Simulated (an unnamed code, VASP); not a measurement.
# CaSiI6: results and run times by method

The system is a crystal of composition CaSiI6. A relaxation of cell and atoms at the r²SCAN+rVV10 level (8 atoms, 6×6×2 k mesh) finished in 3.5 h in VASP, with 1 MPI rank on an Intel Xeon.

Starting cell: 8 atoms, space group P4/mmm, edges of 4.720, 4.720 and 11.427 Å, angles of 90°, 31.82 Å³ per atom. Relaxation of cell and atoms, run with VASP 6.6.1. Settings: plane waves to 550 eV with PAW (Ca_sv, I, Si); a 6×6×2 k mesh; no spin polarisation. r²SCAN+rVV10 took 3.5 h with 1 MPI rank on an Intel Xeon. Result: relaxed volume 34.87 Å³/atom, no gap.

The time of r²SCAN+rVV10 includes a first relaxation with PBE, which took 65 min.

Starting cell: 8 atoms, space group P4/mmm, edges of 5.446, 5.446 and 12.126 Å, angles of 90°, 44.96 Å³ per atom. Relaxation of cell and atoms, run with the unnamed code. Further output: fields on a grid. Settings: plane waves to 420 eV with PAW; a 4×4×2 k mesh; no spin polarisation; PBEsol. Result: relaxed volume 31.82 Å³/atom, no gap.

Each step of the r²SCAN+rVV10 run was launched with `mpirun -np 1 vasp_std > vasp.out`.

Times are wall-clock times, each measured once on a host shared with other jobs, which makes it rough. The unnamed code was a development build of December 2026. The results hold for the settings shown, and need not be converged.
